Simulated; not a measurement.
# What r²SCAN and CCSD(T) cost for C5H6Br2

C5H6Br2 (SMILES C=CC=C(Br)CBr) has 13 atoms, and is taken here as neutral and with spin multiplicity 1. A run at the CCSD(T)/def2-SVP level (164 basis functions) finished in 98 s, on 4 threads of an Arm Neoverse V1. Every run below took under five minutes.

Neighbour distances: C–Br 1.89 to 1.96 Å, C–C 1.34 to 1.48 Å, C–H 1.09 to 1.10 Å. Single points, run with an electronic-structure code. Each one ran with 4 threads of an Arm Neoverse V1.

| Method | Basis | Energy (hartree) | Correlation energy (hartree) | Wall time | Notes |
| --- | --- | --- | --- | --- | --- |
| MP2 | def2-TZVPP (335 functions) | −5339.06221 | −1.36745 | 17 s | 23 frozen orbitals |
| CCSD(T) | def2-SVP (164 functions) | −5338.06645 | −1.21755 | 98 s | 23 frozen orbitals |

No ratio is drawn from the two times, since the runs differ in settings.

Another geometry was used too. Neighbour distances: C–Br 1.91 to 1.98 Å, C–C 1.33 to 1.48 Å, C–H 1.08 to 1.09 Å. Single point, run with an electronic-structure code. Settings: def2-SVP (164 functions); no search from other starts. r²SCAN-D4 took 3.3 s on 4 threads of an Arm Neoverse V1. Result: energy −5341.51901 hartree.

The CCSD(T)/def2-SVP run was launched with `dft run input.yaml --threads 4 --pin off --max-ram 7830MiB --events-out events.jsonl --progress --plain --runs-dir runs`.

Each time is the wall time of a single run on a host shared with other jobs, which makes it rough. The times of the program are those of a development build of December 2026. Unless noted, its times include a search for a lower state from other starts. Results belong to these settings; their convergence is not shown here.
